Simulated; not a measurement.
# The cost of calculations on FeSi64

The system is a supercell of composition FeSi64 with a charge of −1 per cell. A run at the HSE06 level (65 atoms, 1×1×1 shifted k mesh) needed 77 s, on one NVIDIA H100 GPU and 2 threads of an AMD EPYC 7R13 (Zen 3). Every run below took under five minutes.

Cell: 65 atoms, edges of 10.866 Å, angles of 90°, 19.74 Å³ per atom. Single points with forces, populations and analysis of states, computed with an electronic-structure code. Settings: a 1×1×1 shifted k mesh; spin-polarised; symmetry off. Hardware for each run: one NVIDIA H100 GPU and 2 threads of an AMD EPYC 7R13 (Zen 3).
- r²SCAN (plane waves to 500 eV with PAW): 16 s; gap 0.13 eV, largest force 0.380 eV/Å, net moment 3.00 μB
- HSE06 (plane waves to 420 eV with PAW): 77 s; largest force 0.426 eV/Å

No cost ratio is given, since the runs differ in settings. At one k point in this cell, the results of HSE06 may be off.

The HSE06 run was launched with `dft run in.yaml --threads 2 --pin off --max-ram 20900MiB --runs-dir r --events-out ev --progress --plain --backend cuda --devices 0, --max-vram 18GiB`.

Times are wall-clock times, each measured once on a host shared with other jobs, which makes it rough. Other jobs may have used the GPU too. The program was a development build of December 2026, and later builds may differ in speed. With spin, its times can include a search for a lower state. Gaps lie between the cell's highest filled and lowest empty level on the k mesh. The results hold for the settings shown, and need not be converged.
